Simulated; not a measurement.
# What PBE and HSE06 cost for Al3BiAs2

The system is a crystal of composition Al3BiAs2. A run at the HSE06 level (6 atoms, 4×4×4 k mesh) finished in 82 s, on 4 threads of an Arm Neoverse V1. Every run below took under five minutes.

Cell: 6 atoms, space group Imm2, edges of 7.221 Å, angles of 146.4°, 60° and 131.8°, 25.62 Å³ per atom. Single points with forces and stress, computed with an electronic-structure code. Settings: no spin polarisation.

| Method | Basis | k mesh | Gap (eV) | Pressure (GPa) | Largest force (eV/Å) | Wall time | Hardware | Notes |
| --- | --- | --- | --- | --- | --- | --- | --- | --- |
| PBE | PAW, 420 eV | 6×6×6 | 0.58 | 1.7 | 0.037 | 7.0 s | 4 threads, Arm Neoverse V1 |  |
| r²SCAN | PAW, 500 eV | 6×6×6 | 0.99 | 0.0 | 0.001 | 24 s | 2 threads, Arm Neoverse V2 |  |
| HSE06 | PAW, 420 eV | 4×4×4 | 1.26 | 0.0 | 0.051 | 82 s | 4 threads, Arm Neoverse V1 | also fields on a grid |

No ratio to PBE is drawn for r²SCAN or HSE06, since the runs differ in hardware or settings.

The HSE06 run was launched with `dft run input.yaml --threads 4 --pin off --max-ram 4608MiB --backend cpu --events-out ev --progress --plain --runs-dir out`.

Each time is the wall time of a single run on a host shared with other jobs, which makes it rough. The program was a development build of December 2026, and later builds may differ in speed. Gaps are read on the k mesh, which can miss the band edges. Results belong to these settings; their convergence is not shown here.
